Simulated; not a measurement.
# Timings for Be2TiIr: PBE and r²SCAN

The system is a crystal of composition Be2TiIr. A relaxation of cell and atoms at the r²SCAN level (4 atoms, 14×14×14 k mesh) took 45 s, on 1 thread of an Arm Neoverse V1. Every run below took under a minute.

Starting cell: 4 atoms, space group Fm-3m, edges of 4.006 Å, angles of 60°, 11.36 Å³ per atom. Relaxations of cell and atoms, computed with an electronic-structure code. Settings: a 14×14×14 k mesh; no spin polarisation.

| Method | Basis | Relaxed volume (Å³/atom) | Gap (eV) | Wall time | Hardware |
| --- | --- | --- | --- | --- | --- |
| PBE | PAW, 420 eV | 11.45 | none | 18 s | 1 thread, Arm Neoverse V2 |
| r²SCAN | PAW, 500 eV | 11.32 | none | 45 s | 1 thread, Arm Neoverse V1 |

No ratio is drawn from the two times, since the runs differ in hardware and settings.

The r²SCAN run was launched with `dft run input.yaml --threads 1 --pin off --max-ram 2560MiB --backend cpu --events-out ev --progress --plain --runs-dir out`.

Times are wall-clock times, each measured once on a shared host, where other jobs can slow it. The program was a development build of December 2026, and later builds may differ in speed. Results belong to these settings; their convergence is not shown here.
